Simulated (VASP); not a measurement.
How long does r²SCAN take for VB26N27?

The system is a supercell of composition VB26N27. A run at the r²SCAN level (54 atoms, 3×3×3 k mesh) needed 4.1 min in VASP, on one NVIDIA H100 GPU and 4 MPI ranks on an AMD EPYC 7R13 (Zen 3).

Cell: 54 atoms, edges of 7.669 Å, angles of 60°, 5.91 Å³ per atom. Single points with forces, stress and populations, computed with VASP 6.6.1. Settings: a 3×3×3 k mesh; spin-polarised.

Method  Basis                     Gap (eV)  Pressure (GPa)  Largest force (eV/Å)  Net moment (μB)  Wall time  Hardware                                              Notes
PBE     PAW (B, N, V_sv), 520 eV  1.03      17.1            0.051                 2.00             23 min     1 MPI rank, Intel Xeon                                also fields on a grid
r²SCAN  PAW (B, N, V_sv), 580 eV  1.75      13.7            0.096                 2.00             4.1 min    1 × NVIDIA H100 + 4 MPI ranks, AMD EPYC 7R13 (Zen 3)  also field gradients

No ratio is drawn from the two times, since the runs differ in hardware and settings. The time of r²SCAN includes a first step with PBE, which took 1.9 min.

Each step of the r²SCAN run was launched with:
    mpirun -np 4 vasp_std > vasp.out

Times are wall-clock times, each measured once on a host shared with other jobs, which makes it rough. Other jobs may have used the GPU too. Gaps lie between the cell's highest filled and lowest empty level on the k mesh. Results belong to these settings; their convergence is not shown here.
